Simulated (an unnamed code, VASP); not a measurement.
# Be6Se5S at 2 levels of theory: results, times and hardware

The system is an interface cell of composition Be6Se5S. A run at the HSE06 level (12 atoms, 4×3×1 k mesh) finished in 11 min in VASP, with 1 MPI rank on an AMD EPYC (Zen 4).

Cell: 12 atoms, edges of 3.421, 4.838 and 11.096 Å, angles of 90°. Single points with forces and stress, run with VASP 6.6.1. Settings: plane waves to 520 eV with PAW (Be, S, Se); no spin polarisation.
- PBEsol (6×4×2 mesh): 89 s with 1 MPI rank on an AMD EPYC (Zen 5); gap 1.54 eV, largest force 0.015 eV/Å
- HSE06 (4×3×1 mesh; PRECFOCK = Fast; also fields on a grid): 11 min with 1 MPI rank on an AMD EPYC (Zen 4); gap 2.53 eV, largest force 0.031 eV/Å

No ratio is drawn from the two times, since the runs differ in hardware and settings. The time of HSE06 includes a first step with PBE, which took 48 s.

The cell is the same as above. Single point with forces, populations and analysis of states, computed with the unnamed code. Settings: plane waves to 420 eV with PAW; a 4×3×1 k mesh; no spin polarisation. HSE06 result: gap 2.52 eV, largest force 0.029 eV/Å.

Each step of the HSE06 (VASP) run was launched with `mpirun -np 1 vasp_std > vasp.out`.

Each time is the wall time of a single run on a host shared with other jobs, which makes it rough. Gaps lie between the cell's highest filled and lowest empty level on the k mesh. The results hold for the settings shown, and need not be converged.
